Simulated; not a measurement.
MoH4O4ClF: results and run times by method

MoH4O4ClF has 11 atoms, and is taken here with a charge of +1 and with spin multiplicity 2. A run at the CCSD(T)/def2-TZVPP level (309 basis functions) finished in 2.5 min, on one NVIDIA H100 GPU and 2 threads of an AMD EPYC 7R13 (Zen 3). Every run below took under five minutes.

Neighbour distances: Mo–Cl 2.41 Å, Mo–F 1.94 Å, Mo–O 1.84 to 1.85 Å, O–H 0.96 Å. Single points, run with an electronic-structure code. Settings: unrestricted; core potential. Hardware for each run: one NVIDIA H100 GPU and 2 threads of an AMD EPYC 7R13 (Zen 3).

Method     Basis                       Energy (hartree)  Correlation energy (hartree)  Wall time  Notes
PBE-D4     def2-TZVPP (309 functions)  −931.04904        –                             21 s
r²SCAN-D4  def2-TZVPP (309 functions)  −931.41677        –                             47 s
B3LYP-D4   def2-TZVPP (309 functions)  −931.60621        –                             37 s
PBE0-D4    def2-TZVPP (309 functions)  −930.97454        –                             22 s
ωB97M-V    def2-TZVPP (309 functions)  −931.29954        –                             25 s
B2PLYP     def2-TZVPP (309 functions)  −931.09748        –                             21 s       10 frozen orbitals
MP2        def2-QZVPP (556 functions)  −930.37030        −2.18386                      43 s       10 frozen orbitals
CCSD(T)    def2-TZVPP (309 functions)  −930.22364        −2.07635                      2.5 min    10 frozen orbitals

No ratio to PBE-D4/def2-TZVPP is drawn for the higher levels, because of different settings or searches for a lower state. A busy host probably lengthened the runs of PBE0-D4/def2-TZVPP, B2PLYP/def2-TZVPP and MP2/def2-QZVPP.

The CCSD(T)/def2-TZVPP run was launched with:
    dft run in.yaml --threads 2 --pin off --events-out ev --progress --plain --max-ram 32768MiB --backend cuda --devices 0, --max-vram 18GiB

Each time is the wall time of a single run on a host shared with other jobs, which makes it rough. Other jobs may have used the GPU too. The times of the program are those of a development build of December 2026. Unless noted, its times include a search for a lower state from other starts. The results hold for the settings shown, and need not be converged.
